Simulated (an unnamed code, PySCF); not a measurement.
# Timings for C4H6F4: r²SCAN, CCSD(T) and more

C4H6F4 (SMILES FCCCC(F)(F)F) has 14 atoms, and is taken here as neutral and with spin multiplicity 1. A run at the CCSD(T)/def2-SVP level (142 basis functions) finished in 2.1 min in the unnamed code, on 2 threads of an Intel Xeon at 2.5 GHz (Skylake/Cascade Lake).

Neighbour distances: C–F 1.34 to 1.37 Å, C–C 1.50 to 1.52 Å, C–H 1.10 Å. Single points, computed with the unnamed code. Each run used 2 threads of an Intel Xeon at 2.5 GHz (Skylake/Cascade Lake).
- MP2 (def2-TZVPP, 332 functions; 8 frozen orbitals): 35 s; energy −554.64020 hartree, correlation energy −1.66137 hartree
- CCSD(T) (def2-SVP, 142 functions; 8 frozen orbitals): 2.1 min; energy −553.67127 hartree, correlation energy −1.36344 hartree

No ratio is drawn from the two times, since the runs differ in settings.

Another geometry was used too. Neighbour distances: C–F 1.34 to 1.38 Å, C–C 1.52 to 1.53 Å, C–H 1.09 Å. NMR calculation with field gradients, run with PySCF 2.14.0 (with in-house routines). Settings: pcSseg-1 (166 functions); density fitting; PBE0. Result: mean C shielding 116.8 ppm, mean H shielding 28.65 ppm, HOMO–LUMO gap 10.97 eV.

Another geometry was used too. Neighbour distances: C–F 1.34 to 1.37 Å, C–C 1.51 to 1.53 Å, C–H 1.09 Å. Single point, computed with the unnamed code. Settings: def2-SVP (142 functions); no search from other starts. r²SCAN-D4 took 5.1 s on 2 threads of an Intel Xeon at 2.5 GHz (Skylake/Cascade Lake). Result: energy −554.74325 hartree, HOMO–LUMO gap 9.86 eV.

The CCSD(T)/def2-SVP run was launched with `dft run input.yaml --threads 2 --pin off --max-ram 5220MiB --events-out events.jsonl --progress --plain --runs-dir runs`.

Each time is the wall time of a single run on a host shared with other jobs, which makes it rough. The times of the unnamed code are those of a development build of December 2026. Unless noted, its times include a search for a lower state from other starts. The results hold for the settings shown, and need not be converged.
